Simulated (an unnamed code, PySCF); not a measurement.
# What CCSD(T) cost for BH2SF3

BH2SF3 has 7 atoms, and is taken here as neutral and with spin multiplicity 1. A run at the CCSD(T)/def2-TZVPP level (194 basis functions) took 62 s in the unnamed code, on 4 threads of an Arm Neoverse V2, building on an earlier run.

Neighbour distances: B–F 1.33 to 1.34 Å, S–H 1.36 Å. No bond of normal length joins BF3 and H2S, which come within 2.71 Å. Single points, computed with the unnamed code. Settings: no search from other starts; started from an earlier run. Each run used 4 threads of an Arm Neoverse V2.

| Method | Basis | Energy (hartree) | Correlation energy (hartree) | HOMO–LUMO gap (eV) | Wall time | Notes |
| --- | --- | --- | --- | --- | --- | --- |
| LDA | def2-TZVP (173 functions) | −720.55702 | – | 5.98 | 0.65 s |  |
| BLYP-D4 | def2-TZVP (173 functions) | −724.09084 | – | 5.86 | 1.2 s |  |
| B97M-V | def2-TZVP (173 functions) | −723.91822 | – | 6.56 | 4.1 s |  |
| r²SCAN-D4 | def2-TZVP (173 functions) | −723.95327 | – | 6.56 | 2.1 s |  |
| HF | def2-TZVP (173 functions) | −722.04605 | – | 14.44 | 0.85 s |  |
| HSE06-D4 | def2-TZVP (173 functions) | −723.63792 | – | 7.50 | 1.6 s |  |
| PBE0-D4 | def2-TZVP (173 functions) | −723.65909 | – | 8.29 | 1.4 s |  |
| ωB97X-V | def2-TZVP (173 functions) | −723.94732 | – | 12.94 | 3.9 s |  |
| MP2 | def2-TZVP (173 functions) | −723.07016 | −1.02410 | – | 1.4 s | 9 frozen orbitals |
| RPA@PBE | def2-TZVP (173 functions) | −723.56089 | −1.57740 | – | 2.5 s | 9 frozen orbitals |
| CCSD(T) | def2-TZVPP (194 functions) | −723.13813 | −1.09106 | – | 62 s | 9 frozen orbitals |

No ratio to LDA/def2-TZVP is drawn for the higher levels, because of different settings or a start from an earlier run.

Another geometry was used too. Neighbour distances: B–F 1.32 Å, S–H 1.34 Å. No bond of normal length joins BF3 and H2S, which come within 2.87 Å. Single points, computed with PySCF 2.14.0. Settings: def2-TZVPP (194 functions); density fitting. Hardware for each run: 2 threads of an Intel Xeon Platinum 8259CL (Cascade Lake).

| Method | Energy (hartree) | Correlation energy (hartree) | HOMO–LUMO gap (eV) | Dipole (D) | Notes |
| --- | --- | --- | --- | --- | --- |
| PBE-D4 | −723.62275 | – | 6.02 | 1.75 |  |
| r²SCAN-D4 | −723.95513 | – | 6.64 | 1.76 |  |
| PBE0-D4 | −723.66117 | – | 8.35 | 1.75 |  |
| B2PLYP | −723.81472 | – | – | – | 9 frozen orbitals |
| MP2 | −723.08167 | −1.02972 | – | – | 9 frozen orbitals |
| CCSD(T) | −723.14042 | −1.08847 | – | – | 9 frozen orbitals |

MP2 gives 95 % of the correlation energy of CCSD(T).

The CCSD(T)/def2-TZVPP (unnamed code) run was launched with `dft run in.yaml --threads 4 --pin off --events-out ev --progress --plain --max-ram 3916MiB`.

Each time is the wall time of a single run on a host shared with other jobs, which makes it rough. The times of the unnamed code are those of a development build of December 2026. The results hold for the settings shown, and need not be converged.
